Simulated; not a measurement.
# BN2H2F: results and run times by method

BN2H2F (SMILES B1N=N1.F) has 6 atoms, and is taken here as neutral and with spin multiplicity 1. A run at the r²SCAN-D4/def2-SVP level (66 basis functions) took 1.1 s, on 1 thread of an Arm Neoverse V2. Every run below took under ten seconds.

Neighbour distances: N–N 1.25 Å, B–N 1.41 Å, F–H 0.96 Å, B–H 1.14 Å. No bond of normal length joins BN2H and HF, which come within 1.65 Å. Single points, computed with an electronic-structure code. Each one ran with 1 thread of an Arm Neoverse V2.
- r²SCAN-D4 (def2-SVP, 66 functions; no search from other starts): 1.1 s; energy −235.01591 hartree
- HF (STO-3G, 22 functions): 0.08 s; energy −230.94234 hartree

No ratio is drawn from the two times, since the runs differ in settings.

The r²SCAN-D4/def2-SVP run was launched with `dft run input.yaml --threads 1 --pin off --max-ram 2610MiB --events-out events.jsonl --progress --plain --runs-dir runs`.

Times are wall-clock times, each measured once on a shared host, where other jobs can slow it. The times of the program are those of a development build of December 2026. Unless noted, its times include a search for a lower state from other starts. The results hold for the settings shown, and need not be converged.
